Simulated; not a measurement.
Timings for CH9BOSi2: BLYP, CCSD(T) and more

CH9BOSi2 (SMILES C[SiH2]OB[SiH3]) has 14 atoms, and is taken here as neutral and with spin multiplicity 1. A run at the CCSD(T)/def2-TZVPP level (303 basis functions) took 10 min, on 4 threads of an Arm Neoverse V2.

Neighbour distances include: Si–O 1.67 Å, Si–C 1.86 Å, B–Si 2.03 Å, B–O 1.34 Å. Single points, computed with an electronic-structure code. Each run used 4 threads of an Arm Neoverse V2.

Method      Basis                       Energy (hartree)  Correlation energy (hartree)  HOMO–LUMO gap (eV)  Dipole (D)  Wall time  Notes
BLYP-D4     def2-TZVPP (303 functions)  −722.67814        –                             4.17                –           2.1 s
revPBE-D4   def2-TZVPP (303 functions)  −722.57968        –                             4.15                –           2.1 s
B97M-V      def2-TZVPP (303 functions)  −722.56768        –                             4.64                –           9.5 s
r²SCAN-D4   def2-TZVPP (303 functions)  −722.58955        –                             4.63                2.31        4.9 s      also forces
HSE06-D4    def2-TZVPP (303 functions)  −722.29095        –                             5.54                –           3.5 s
PBE0-D4     def2-TZVPP (303 functions)  −722.31336        –                             6.33                –           3.3 s
r²SCANh-D4  def2-TZVPP (303 functions)  −722.58113        –                             5.44                –           5.5 s
B2PLYP      def2-TZVPP (303 functions)  −722.36476        –                             –                   –           6.0 s      13 frozen orbitals
MP2         def2-QZVPP (581 functions)  −721.52582        −0.81752                      –                   –           26 s       13 frozen orbitals
RPA@PBE     def2-TZVPP (303 functions)  −721.97419        −1.35839                      –                   –           6.0 s      13 frozen orbitals
CCSD(T)     def2-TZVPP (303 functions)  −721.54119        −0.85829                      –                   –           10 min     13 frozen orbitals

On like hardware and at like settings, B2PLYP/def2-TZVPP took about 2.9 times as long as BLYP-D4/def2-TZVPP, RPA@PBE/def2-TZVPP about 2.9 times and CCSD(T)/def2-TZVPP about 290 times. No ratio to BLYP-D4/def2-TZVPP is drawn for r²SCAN-D4/def2-TZVPP or MP2/def2-QZVPP, since the runs differ in settings.

The CCSD(T)/def2-TZVPP run was launched with:
    dft run in.yaml --threads 4 --pin off --events-out ev --progress --plain --max-ram 10444MiB

Each time is the wall time of a single run on a host shared with other jobs, which makes it rough. The program was a development build of December 2026, and later builds may differ in speed. Unless noted, its times include a search for a lower state from other starts. Results belong to these settings; their convergence is not shown here.
